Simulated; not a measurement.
# What HF and r²SCAN cost for CBFTe

CBFTe (SMILES F[C+]=[B-]=[Te]) has 4 atoms, and is taken here as neutral and with spin multiplicity 1. A run at the r²SCAN-D4/def2-SVP level (68 basis functions) finished in 14 s, on 1 thread of an Arm Neoverse V1. Every run below took under a minute.

Neighbour distances: B–Te 2.02 Å, C–F 1.31 Å, B–C 1.34 Å. Single points, run with an electronic-structure code. Each one ran with 1 thread of an Arm Neoverse V1.

| Method | Basis | Energy (hartree) | Wall time | Notes |
| --- | --- | --- | --- | --- |
| r²SCAN-D4 | def2-SVP (68 functions) | −430.56837 | 14 s | no search from other starts; core potential |
| HF | STO-3G (42 functions) | −6706.79091 | 7.5 s |  |

No ratio is drawn from the two times, since the runs differ in settings.

The r²SCAN-D4/def2-SVP run was launched with `dft run input.yaml --threads 1 --pin off --max-ram 2610MiB --events-out events.jsonl --progress --plain --runs-dir runs`.

Each time is the wall time of a single run on a host shared with other jobs, which makes it rough. The program was a development build of December 2026, and later builds may differ in speed. Unless noted, its times include a search for a lower state from other starts. Results belong to these settings; their convergence is not shown here.
